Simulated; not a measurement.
# Mg2Se2: results and run times by method

Mg2Se2 has 4 atoms, and is taken here with a charge of −1 and with spin multiplicity 2. A run at the CCSD(T)/def2-SVPD level (124 basis functions) took 96 s, on 4 threads of an Arm Neoverse V1, building on an earlier run.

Neighbour distances: Mg–Se 2.50 Å, Mg–Mg 2.90 Å. Single points, computed with an electronic-structure code. Settings: unrestricted; no search from other starts. Hardware for each run: 4 threads of an Arm Neoverse V1.

| Method | Basis | Energy (hartree) | Correlation energy (hartree) | Wall time | Notes |
| --- | --- | --- | --- | --- | --- |
| BLYP-D4 | def2-TZVPD (184 functions) | −5203.57181 | – | 5.5 s | started from an earlier run |
| PBE-D4 | def2-TZVPD (184 functions) | −5202.52293 | – | 3.8 s | started from an earlier run |
| r²SCAN-D4 | def2-TZVPD (184 functions) | −5203.41767 | – | 11 s | started from an earlier run; also forces |
| HF | 6-31G (80 functions) | −5198.35103 | – | 1.2 s |  |
| PBE0-D4 | def2-TZVPD (184 functions) | −5202.71088 | – | 6.5 s | started from an earlier run |
| r²SCANh-D4 | def2-TZVPD (184 functions) | −5203.40655 | – | 12 s | started from an earlier run |
| ωB97X-V | def2-TZVPD (184 functions) | −5202.95103 | – | 31 s | started from an earlier run |
| PBE-QIDH | def2-TZVPD (184 functions) | −5202.00136 | – | 12 s | 20 frozen orbitals; started from an earlier run |
| MP2 | def2-TZVPD (184 functions) | −5200.04113 | −0.93073 | 9.5 s | 20 frozen orbitals; started from an earlier run |
| RPA@PBE | def2-TZVPD (184 functions) | −5200.46087 | −1.40188 | 7.5 s | 20 frozen orbitals; started from an earlier run |
| CCSD(T) | def2-SVPD (124 functions) | −5198.95526 | −0.57851 | 96 s | 20 frozen orbitals; started from an earlier run |

No ratio to PBE-D4/def2-TZVPD is drawn for the higher levels, because of different settings or a start from an earlier run. The highest filled level lies above zero in at least one run, where the extra charge is then held only by the finite basis.

The CCSD(T)/def2-SVPD run was launched with `dft run in.yaml --threads 4 --pin off --events-out ev --progress --plain --max-ram 3916MiB`.

Times are wall-clock times, each measured once on a shared host, where other jobs can slow it. The program was a development build of December 2026, and later builds may differ in speed. The results hold for the settings shown, and need not be converged.
